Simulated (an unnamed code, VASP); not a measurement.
# ClF5 at 2 levels of theory: results, times and hardware

The system is a crystal of composition ClF5. A relaxation of cell and atoms at the r²SCAN+rVV10 level (6 atoms, 6×6×6 k mesh) finished in 17 min in VASP, with 1 MPI rank on an AMD EPYC (Zen 5).

Starting cell: 6 atoms, space group F-43m, edges of 4.444 Å, angles of 60°, 10.34 Å³ per atom. Relaxation of cell and atoms, computed with VASP 6.6.1. Settings: plane waves to 660 eV with PAW (Cl, F); a 6×6×6 k mesh; no spin polarisation. r²SCAN+rVV10 took 17 min with 1 MPI rank on an AMD EPYC (Zen 5). Result: relaxed volume 10.25 Å³/atom, no gap.

The time of r²SCAN+rVV10 includes a first relaxation with PBE, which took 2.7 min.

Starting cell: 6 atoms, space group F-43m, edges of 4.864 Å, angles of 60°, 13.56 Å³ per atom. Relaxation of cell and atoms, run with the unnamed code. Further output: populations. Settings: plane waves to 420 eV with PAW; a 10×10×10 k mesh; spin-polarised; PBE. Result: relaxed volume 12.55 Å³/atom, no gap, net moment 6.00 μB.

Each step of the r²SCAN+rVV10 run was launched with `mpirun -np 1 vasp_std > vasp.out`.

Each time is the wall time of a single run on a host shared with other jobs, which makes it rough. Results belong to these settings; their convergence is not shown here.
